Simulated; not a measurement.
# C4H5NOS at 3 levels of theory: results, times and hardware

C4H5NOS (SMILES NC1=CC(=O)CS1) has 12 atoms, and is taken here as neutral and with spin multiplicity 1. A run at the CCSD(T)/def2-SVP level (127 basis functions) finished in 39 s, on 2 threads of an Arm Neoverse V1. Every run below took under a minute.

Neighbour distances include: C–S 1.77 to 1.82 Å, C–O 1.22 Å, C–N 1.35 Å, C–C 1.37 to 1.55 Å. Single points, run with an electronic-structure code. Hardware for each run: 2 threads of an Arm Neoverse V1.

| Method | Basis | Energy (hartree) | Correlation energy (hartree) | Wall time | Notes |
| --- | --- | --- | --- | --- | --- |
| MP2 | def2-TZVPP (298 functions) | −682.58321 | −1.24083 | 16 s | 11 frozen orbitals |
| CCSD(T) | def2-SVP (127 functions) | −681.95235 | −1.07965 | 39 s | 11 frozen orbitals |

No cost ratio is given, since the runs differ in settings.

Another geometry was used too. Neighbour distances include: C–S 1.75 to 1.80 Å, C–O 1.21 Å, C–N 1.35 Å, C–C 1.36 to 1.54 Å. Single point, run with an electronic-structure code. Settings: def2-SVP (127 functions); no search from other starts. r²SCAN-D4 took 3.3 s on 2 threads of an Arm Neoverse V1. Result: energy −683.08621 hartree, HOMO–LUMO gap 4.10 eV.

The CCSD(T)/def2-SVP run was launched with `dft run input.yaml --threads 2 --pin off --max-ram 5220MiB --events-out events.jsonl --progress --plain --runs-dir runs`.

Times are wall-clock times, each measured once on a shared host, where other jobs can slow it. The program was a development build of December 2026, and later builds may differ in speed. Unless noted, its times include a search for a lower state from other starts. The results hold for the settings shown, and need not be converged.
